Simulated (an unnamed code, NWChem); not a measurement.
# What r²SCAN and CCSD(T) cost for C2H3Cl2

C2H3Cl2 (SMILES [CH2]C(Cl)Cl) has 7 atoms, and is taken here as neutral and with spin multiplicity 2. A run at the CCSD(T)/def2-SVP level (79 basis functions) finished in 5.4 s in the unnamed code, on 2 threads of an Intel Xeon Platinum 8375C (Ice Lake).

Neighbour distances: C–Cl 1.80 to 1.85 Å, C–C 1.46 Å, C–H 1.08 Å. Single points, computed with the unnamed code. Settings: unrestricted. Each one ran with 2 threads of an Intel Xeon Platinum 8375C (Ice Lake).
- MP2 (def2-TZVPP, 188 functions; 12 frozen orbitals): 3.3 s; energy −997.17169 hartree, correlation energy −0.69062 hartree
- CCSD(T) (def2-SVP, 79 functions; 12 frozen orbitals): 5.4 s; energy −996.65840 hartree, correlation energy −0.58469 hartree

No ratio is drawn from the two times, since the runs differ in settings.

Another geometry was used too. Neighbour distances: C–Cl 1.76 to 1.91 Å, C–C 1.42 Å, C–H 1.07 to 1.09 Å. Single point with forces, run with NWChem 7.3.0. Settings: 6-31G* (74 functions); unrestricted; Cartesian functions; B3LYP. Result: energy −998.34169 hartree, dipole 2.44 D.

Neighbour distances: C–Cl 1.76 to 1.91 Å, C–C 1.42 Å, C–H 1.07 to 1.09 Å. Single point, run with the unnamed code. Settings: def2-SVP (79 functions); unrestricted; no search from other starts. r²SCAN-D4 took 1.6 s on 2 threads of an Intel Xeon Platinum 8375C (Ice Lake). Result: energy −997.89712 hartree.

The CCSD(T)/def2-SVP run was launched with `dft run input.yaml --threads 2 --pin off --max-ram 4350MiB --events-out events.jsonl --progress --plain --runs-dir runs`.

Times are wall-clock times, each measured once on a host shared with other jobs, which makes it rough. The times of the unnamed code are those of a development build of December 2026. Unless noted, its times include a search for a lower state from other starts. Results belong to these settings; their convergence is not shown here.
